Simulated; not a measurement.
# How long does CCSD(T) take for PN2H5S?

PN2H5S (SMILES N[PH](N)=S) has 9 atoms, and is taken here as neutral and with spin multiplicity 1. A run at the CCSD(T)/def2-SVP level (89 basis functions) finished in 8.7 s, on 1 thread of an Arm Neoverse V1. Every run below took under a minute.

Neighbour distances: P–S 1.94 Å, P–N 1.67 to 1.70 Å, P–H 1.42 Å, N–H 1.01 to 1.02 Å. Single points, computed with an electronic-structure code. Hardware for each run: 1 thread of an Arm Neoverse V1.
- PBE0 (def2-TZVPD, 208 functions; also forces): 15 s; energy −851.79758 hartree, HOMO–LUMO gap 6.71 eV, dipole 3.76 D
- MP2 (def2-TZVPP, 216 functions; 12 frozen orbitals): 9.3 s; energy −850.97537 hartree, correlation energy −0.76143 hartree
- CCSD(T) (def2-SVP, 89 functions; 12 frozen orbitals): 8.7 s; energy −850.44878 hartree, correlation energy −0.64916 hartree

No ratio to PBE0/def2-TZVPD is drawn for MP2/def2-TZVPP or CCSD(T)/def2-SVP, since the runs differ in settings.

Another geometry was used too. Neighbour distances: P–S 1.95 Å, P–N 1.68 Å, P–H 1.39 Å, N–H 1.01 to 1.02 Å. Single point, computed with an electronic-structure code. Settings: def2-SVP (89 functions); no search from other starts. r²SCAN-D4 took 3.6 s on 1 thread of an Arm Neoverse V1. Result: energy −851.66256 hartree.

The CCSD(T)/def2-SVP run was launched with `dft run input.yaml --threads 1 --pin off --max-ram 2610MiB --events-out events.jsonl --progress --plain --runs-dir runs`.

Times are wall-clock times, each measured once on a host shared with other jobs, which makes it rough. The program was a development build of December 2026, and later builds may differ in speed. Unless noted, its times include a search for a lower state from other starts. Results belong to these settings; their convergence is not shown here.
